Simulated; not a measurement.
# Timings for LuLaN2: PBE and r²SCAN

The system is a crystal of composition LuLaN2. A run at the r²SCAN level (8 atoms, 8×6×4 k mesh) took 81 s, on 1 thread of an Intel Xeon at 2.7 GHz.

Cell: 8 atoms, space group P2_1/m, edges of 3.561, 4.928 and 7.317 Å, angles of 90°, 90.7° and 90°, 16.05 Å³ per atom. Single points with forces and stress, run with an electronic-structure code. Settings: no spin polarisation. Each run used 1 thread of an Intel Xeon at 2.7 GHz.
- PBE (plane waves to 420 eV with PAW; 4×4×2 mesh): 14 s; gap 0.82 eV, pressure 0.0 GPa, largest force 0.050 eV/Å
- r²SCAN (plane waves to 500 eV with PAW; 8×6×4 mesh): 81 s; gap 1.02 eV, pressure −1.5 GPa, largest force 0.104 eV/Å

No cost ratio is given, since the runs differ in settings.

The r²SCAN run was launched with `dft run input.yaml --threads 1 --pin off --max-ram 2560MiB --backend cpu --events-out ev --progress --plain --runs-dir out`.

Each time is the wall time of a single run on a shared host, where other jobs can slow it. The program was a development build of December 2026, and later builds may differ in speed. Gaps are read on the k mesh, which can miss the band edges. The results hold for the settings shown, and need not be converged.
